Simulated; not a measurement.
# How long does CCSDT(Q) take for AlO?

AlO has 2 atoms, and is taken here with a charge of −1 and with spin multiplicity 3, which need not be its ground state. A run at the CCSDT(Q)/aug-cc-pVDZ level (50 basis functions) needed 47 s, on 1 thread of an Intel Xeon 6975P-C (Granite Rapids). Every run below took under five minutes.

Neighbour distances: Al–O 1.66 Å. Single points, run with an electronic-structure code.

| Method | Basis | Energy (hartree) | Correlation energy (hartree) | Wall time | Hardware | Notes |
| --- | --- | --- | --- | --- | --- | --- |
| PBE | aug-cc-pVDZ (50 functions) | −317.41956 | – | 4.1 s | 1 thread, Intel Xeon 6975P-C (Granite Rapids) | unrestricted |
| r²SCAN | aug-cc-pVDZ (50 functions) | −317.56418 | – | 8.0 s | 1 thread, Intel Xeon 6975P-C (Granite Rapids) | unrestricted |
| HF | aug-cc-pVDZ (50 functions) | −316.74948 | – | 3.0 s | 1 thread, Intel Xeon 6975P-C (Granite Rapids) | unrestricted |
| B3LYP | aug-cc-pVDZ (50 functions) | −317.64453 | – | 3.8 s | 1 thread, Intel Xeon 6975P-C (Granite Rapids) | unrestricted |
| PBE0 | aug-cc-pVDZ (50 functions) | −317.42763 | – | 3.0 s | 1 thread, Intel Xeon 6975P-C (Granite Rapids) | unrestricted |
| ωB97M-V | aug-cc-pVDZ (50 functions) | −317.58188 | – | 5.5 s | 1 thread, Intel Xeon 6975P-C (Granite Rapids) | unrestricted |
| B2PLYP | aug-cc-pVDZ (50 functions) | −317.44917 | – | 2.8 s | 1 thread, Intel Xeon 6975P-C (Granite Rapids) | 6 frozen orbitals; unrestricted |
| MP2 | 6-31G (22 functions) | −316.77479 | −0.10707 | 0.63 s | 1 thread, Intel Xeon 6975P-C (Granite Rapids) | 6 frozen orbitals; unrestricted; also forces |
| RPA@PBE | aug-cc-pVDZ (50 functions) | −317.12687 | −0.41851 | 6.5 s | 1 thread, Intel Xeon 6975P-C (Granite Rapids) | 6 frozen orbitals; unrestricted |
| CCSD(T) | aug-cc-pVDZ (50 functions) | −317.01346 | −0.27807 | 13 s | 1 thread, Intel Xeon 6975P-C (Granite Rapids) | 6 frozen orbitals; unrestricted |
| CCSD(T) | aug-cc-pVTZ (96 functions) | −317.09593 | −0.33389 | 62 s | 1 × NVIDIA H100 + 2 threads, AMD EPYC 7R13 (Zen 3) | 6 frozen orbitals; restricted open-shell; also forces |
| CCSDT(Q) | aug-cc-pVDZ (50 functions) | −317.01678 | −0.28139 | 47 s | 1 thread, Intel Xeon 6975P-C (Granite Rapids) | 6 frozen orbitals; unrestricted |

No ratio to PBE/aug-cc-pVDZ is drawn for the higher levels, because of different hardware or settings or searches for a lower state. Some correlated runs don't start from the lowest Hartree–Fock determinant. The highest filled level lies above zero in at least one run, where the extra charge is then held only by the finite basis. CCSDT(Q)/aug-cc-pVDZ lies 3.32 millihartree below CCSD(T)/aug-cc-pVDZ. The T1 diagnostic reaches 0.051, so coupled cluster is less dependable here than usual. A busy host probably lengthened the run of CCSD(T)/aug-cc-pVTZ.

Another geometry was used too. Neighbour distances: Al–O 1.64 Å. Single points, run with an electronic-structure code. Each one ran with 1 thread of an Arm Neoverse V2.

| Method | Basis | Energy (hartree) | Wall time | Notes |
| --- | --- | --- | --- | --- |
| PBE | aug-cc-pVDZ (50 functions) | −317.41847 | 6.0 s | unrestricted |
| MRCISD+Q(6,5) | 6-31G (22 functions) | −316.80840 | 2.0 s | restricted open-shell |

No cost ratio is given, since the runs differ in settings. The highest filled level lies above zero in at least one run, where the extra charge is then held only by the finite basis.

The CCSDT(Q)/aug-cc-pVDZ run was launched with `dft run in.yaml --threads 1 --pin off --events-out ev --progress --plain --max-ram 2393MiB`.

Each time is the wall time of a single run on a shared host, where other jobs can slow it. Other jobs may have used the GPU too. The program was a development build of December 2026, and later builds may differ in speed. Unless noted, its times include a search for a lower state from other starts. Results belong to these settings; their convergence is not shown here.
